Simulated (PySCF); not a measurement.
C4H9O: results and run times by method

C4H9O (SMILES CCC[CH-]O) has 14 atoms, and is taken here with a charge of −1 and with spin multiplicity 1. A run at the PBE0-D3(BJ)/ma-def2-TZVP level (229 basis functions) took 18 s in PySCF, on 1 thread of an Arm Neoverse N1. Every run below took under a minute.

Neighbour distances: C–O 1.45 Å, C–C 1.50 to 1.53 Å, O–H 0.98 Å, C–H 1.10 to 1.15 Å. Single points, computed with PySCF 2.14.0 (with in-house routines). Settings: ma-def2-TZVP (229 functions); density fitting. Each run used 1 thread of an Arm Neoverse N1.

Method       Energy (hartree)  HOMO–LUMO gap (eV)  Wall time
PBE-D3(BJ)   −232.79594        0.75                41 s
LC-ωPBE      −232.93820        5.21                42 s
PBE0-D3(BJ)  −232.81315        1.93                18 s

With matching settings and hardware, PBE0-D3(BJ) took about 0.45 times as long as PBE-D3(BJ). A ratio under one can come from fewer iterations or a quieter host. The highest filled level lies above zero in at least one run, where the extra charge is then held only by the finite basis.

Times are wall-clock times, each measured once on a host shared with other jobs, which makes it rough. The results hold for the settings shown, and need not be converged.
